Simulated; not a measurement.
CH3NO at 2 levels of theory: results, times and hardware

CH3NO has 6 atoms, and is taken here with a charge of −1 and with spin multiplicity 2. A run at the B3LYP-D3(BJ)-ATM/def2-SVPD level (87 basis functions) needed 1.9 s, on 4 threads of an AMD EPYC 9R45 (Zen 5).

Neighbour distances: C–O 1.21 Å, C–N 1.35 Å, N–H 1.00 to 1.01 Å, C–H 1.11 Å. Single points, run with an electronic-structure code. Hardware for each run: 4 threads of an AMD EPYC 9R45 (Zen 5).

Method            Basis                         Energy (hartree)  Wall time  Notes
B3LYP-D3(BJ)-ATM  def2-SVPD (87 functions)      −169.73037        1.9 s      unrestricted
ωB97X-V           ANO-RCC-VTZP (132 functions)  −169.98300        3.0 s      restricted open-shell

No ratio is drawn from the two times, since the runs differ in settings.

The B3LYP-D3(BJ)-ATM/def2-SVPD run was launched with:
    dft run in.yaml --threads 4 --pin off --events-out ev --progress --plain --max-ram 10444MiB

Each time is the wall time of a single run on a host shared with other jobs, which makes it rough. The times of the program are those of a development build of December 2026. Unless noted, its times include a search for a lower state from other starts. The results hold for the settings shown, and need not be converged.
